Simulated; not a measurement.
# C4H9BGe at 2 levels of theory: results, times and hardware

C4H9BGe (SMILES BC(=C)C=[CH][GeH3]) has 15 atoms, and is taken here as neutral and with spin multiplicity 1. A run at the r²SCAN-D4/def2-SVP level (147 basis functions) finished in 3.3 s, on 2 threads of an Arm Neoverse V2. Every run below took under ten seconds.

Neighbour distances include: Ge–C 1.94 Å, C–C 1.33 to 1.46 Å, B–C 1.55 Å, Ge–H 1.49 to 1.50 Å. Single points, run with an electronic-structure code. Each one ran with 2 threads of an Arm Neoverse V2.
- r²SCAN-D4 (def2-SVP, 147 functions; no search from other starts): 3.3 s; energy −2259.09274 hartree, HOMO–LUMO gap 3.51 eV
- HF (STO-3G, 52 functions): 0.28 s; energy −2230.91659 hartree

No cost ratio is given, since the runs differ in settings.

The r²SCAN-D4/def2-SVP run was launched with `dft run input.yaml --threads 2 --pin off --max-ram 5220MiB --events-out events.jsonl --progress --plain --runs-dir runs`.

Times are wall-clock times, each measured once on a host shared with other jobs, which makes it rough. The program was a development build of December 2026, and later builds may differ in speed. Unless noted, its times include a search for a lower state from other starts. Results belong to these settings; their convergence is not shown here.
